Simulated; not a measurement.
# The cost of calculations on TaW2Ge3

The system is a crystal of composition TaW2Ge3. A run at the r²SCAN level (12 atoms, 6×6×4 k mesh) took 21 s, on 1 thread of an Intel Xeon 6975P-C (Granite Rapids). Every run below took under a minute.

Cell: 12 atoms, space group P6_3/mcm, edges of 5.426, 5.426 and 7.681 Å, angles of 90°, 90° and 120°, 16.32 Å³ per atom. Single points with forces and stress, run with an electronic-structure code. Settings: a 6×6×4 k mesh; no spin polarisation. Hardware for each run: 1 thread of an Intel Xeon 6975P-C (Granite Rapids).

| Method | Basis | Gap (eV) | Pressure (GPa) | Largest force (eV/Å) | Wall time |
| --- | --- | --- | --- | --- | --- |
| PBE | PAW, 420 eV | none | 0.1 | 0.003 | 10 s |
| r²SCAN | PAW, 500 eV | none | −4.0 | 0.018 | 21 s |

No cost ratio is given, since the runs differ in settings.

The r²SCAN run was launched with `dft run input.yaml --threads 1 --pin off --max-ram 2560MiB --backend cpu --events-out ev --progress --plain --runs-dir out`.

Each time is the wall time of a single run on a host shared with other jobs, which makes it rough. The times of the program are those of a development build of December 2026. The results hold for the settings shown, and need not be converged.
